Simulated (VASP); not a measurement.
# What PBE and r²SCAN cost for AcPd2

The system is a crystal of composition AcPd2. A run at the r²SCAN level (3 atoms, 8×8×8 k mesh) took 7.0 min in VASP, with 1 MPI rank on an AMD EPYC (Zen 5). Every run below took under ten minutes.

Cell: 3 atoms, space group P6/mmm, edges of 4.598, 4.598 and 4.034 Å, angles of 90°, 90° and 120°, 24.62 Å³ per atom. Single points with forces and stress, computed with VASP 6.6.1. Settings: an 8×8×8 k mesh; no spin polarisation.
- LDA (plane waves to 500 eV with PAW (Ac, Pd); also fields on a grid): 49 s with 1 MPI rank on an AMD EPYC (Zen 5); no gap, pressure −6.9 GPa
- PBE (plane waves to 500 eV with PAW (Ac, Pd)): 36 s with 1 MPI rank on an Intel Xeon; no gap, pressure −0.1 GPa
- r²SCAN (plane waves to 800 eV with PAW (Ac, Pd)): 7.0 min with 1 MPI rank on an AMD EPYC (Zen 5); no gap, pressure −1.2 GPa

No ratio to PBE is drawn for r²SCAN, since the runs differ in hardware and settings. The time of r²SCAN includes a first step with PBE, which took 77 s.

Each step of the r²SCAN run was launched with `mpirun -np 1 vasp_std > vasp.out`.

Times are wall-clock times, each measured once on a host shared with other jobs, which makes it rough. Results belong to these settings; their convergence is not shown here.
